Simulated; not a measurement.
# How long does r²SCAN take for NaVPO5?

The system is a periodic cell of composition NaVPO5. A run at the r²SCAN level (32 atoms, 4×3×4 k mesh) finished in 2.0 min, on 8 threads of an Arm Neoverse V1.

Cell: 32 atoms, space group P2_1/c, edges of 6.524, 8.455 and 7.119 Å, angles of 90°, 115.3° and 90°, 11.10 Å³ per atom. Single points with forces, stress and field gradients, computed with an electronic-structure code. Settings: a 4×3×4 k mesh; spin-polarised. Hardware for each run: 8 threads of an Arm Neoverse V1.
- LDA+U (plane waves to 420 eV with PAW (an earlier set); U = 3.25 eV on V; also populations and fields on a grid): 3.4 min; gap 1.32 eV, pressure −5.7 GPa, largest force 0.243 eV/Å, net moment 4.00 μB
- PBEsol (plane waves to 540 eV with PAW with unfrozen cores): 7.8 min; gap 0.04 eV, pressure −1.3 GPa, largest force 0.231 eV/Å, net moment 4.00 μB
- r²SCAN (plane waves to 500 eV with PAW (an earlier set); also populations and fields on a grid): 2.0 min; gap 0.72 eV, pressure −2.4 GPa, largest force 0.509 eV/Å, net moment 4.00 μB

No ratio to LDA+U is drawn for r²SCAN, since the runs differ in settings.

The r²SCAN run was launched with `dft run input.yaml --threads 8 --pin off --max-ram 20480MiB --backend cpu --events-out ev --progress --plain --runs-dir out`.

Times are wall-clock times, each measured once on a host shared with other jobs, which makes it rough. The program was a development build of December 2026, and later builds may differ in speed. With spin, its times can include a search for a lower state. Gaps are read on the k mesh, which can miss the band edges. Some runs may not have reached the lowest state. The results hold for the settings shown, and need not be converged.
